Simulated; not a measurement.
# How long does HSE06 take for Ga35PN36?

The system is a supercell of composition Ga35PN36. A run at the HSE06 level (72 atoms, 1×1×1 shifted k mesh) finished in 34 s, on one NVIDIA H100 GPU and 4 threads of an AMD EPYC 7R13 (Zen 3), building on an earlier run. Every run below took under a minute.

Cell: 72 atoms, edges of 9.656, 9.656 and 10.487 Å, angles of 90°, 90° and 120°, 11.76 Å³ per atom. Single points with forces, computed with an electronic-structure code. Settings: no spin polarisation. Each one ran with one NVIDIA H100 GPU and 4 threads of an AMD EPYC 7R13 (Zen 3).

| Method | Basis | k mesh | Gap (eV) | Largest force (eV/Å) | Wall time | Notes |
| --- | --- | --- | --- | --- | --- | --- |
| PBE | PAW (an earlier set), 420 eV | 2×2×2 shifted | 1.26 | 0.122 | 22 s | started from an earlier run; also populations and analysis of states |
| r²SCAN | PAW (an earlier set), 500 eV | 2×2×2 shifted | 1.54 | 0.431 | 4.2 s |  |
| HSE06 | PAW (an earlier set), 420 eV | 1×1×1 shifted | 2.88 | 0.535 | 34 s | started from an earlier run; also populations and analysis of states |

No ratio to PBE is drawn for r²SCAN or HSE06, since the runs differ in settings.

Times are wall-clock times, each measured once on a host shared with other jobs, which makes it rough. Other jobs may have used the GPU too. The times of the program are those of a development build of December 2026. Gaps lie between the cell's highest filled and lowest empty level on the k mesh. The 1×1×1 mesh is coarse, and a denser one would cost more. The results hold for the settings shown, and need not be converged.
